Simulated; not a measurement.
The cost of calculations on CHBFNO

CHBFNO (SMILES N=C1OB1F) has 6 atoms, and is taken here as neutral and with spin multiplicity 1. A run at the CCSD(T)/def2-TZVPP level (169 basis functions) needed 49 s, on 2 threads of an Arm Neoverse V1. Every run below took under a minute.

Neighbour distances include: C–O 1.48 Å, B–F 1.30 Å, C–N 1.23 Å, B–O 1.34 Å. Single points, run with an electronic-structure code. Hardware for each run: 2 threads of an Arm Neoverse V1.

Method     Basis                       Energy (hartree)  Correlation energy (hartree)  HOMO–LUMO gap (eV)  Dipole (D)  Wall time  Notes
LDA        def2-TZVPP (169 functions)  −291.31325        –                             4.20                –           0.95 s
revPBE-D4  def2-TZVPP (169 functions)  −293.46002        –                             4.34                –           1.5 s
B97M-V     def2-TZVPP (169 functions)  −293.48065        –                             4.97                –           6.5 s
r²SCAN-D4  def2-TZVPP (169 functions)  −293.39154        –                             4.77                2.23        4.0 s      also forces
HSE06-D4   def2-TZVPP (169 functions)  −293.20450        –                             5.98                –           2.3 s
LC-ωPBE    def2-TZVPP (169 functions)  −293.34031        –                             11.99               –           2.0 s
PBE0-D4    def2-TZVPP (169 functions)  −293.21788        –                             6.78                –           2.0 s
B2PLYP     def2-TZVPP (169 functions)  −293.33948        –                             –                   –           3.7 s      5 frozen orbitals
MP2        def2-QZVPP (315 functions)  −293.04166        −0.99258                      –                   –           13 s       5 frozen orbitals
RPA@PBE    def2-TZVPP (169 functions)  −293.37306        −1.39457                      –                   –           3.8 s      5 frozen orbitals
CCSD(T)    def2-TZVPP (169 functions)  −292.99909        −0.96317                      –                   –           49 s       5 frozen orbitals

At the same numerical settings on the same kind of machine, B2PLYP/def2-TZVPP took about 2.5 times as long as revPBE-D4/def2-TZVPP, RPA@PBE/def2-TZVPP about 2.5 times and CCSD(T)/def2-TZVPP about 33 times. No ratio to revPBE-D4/def2-TZVPP is drawn for r²SCAN-D4/def2-TZVPP or MP2/def2-QZVPP, since the runs differ in settings.

The CCSD(T)/def2-TZVPP run was launched with:
    dft run in.yaml --threads 2 --pin off --events-out ev --progress --plain --max-ram 4352MiB

Times are wall-clock times, each measured once on a shared host, where other jobs can slow it. The times of the program are those of a development build of December 2026. Unless noted, its times include a search for a lower state from other starts. The results hold for the settings shown, and need not be converged.
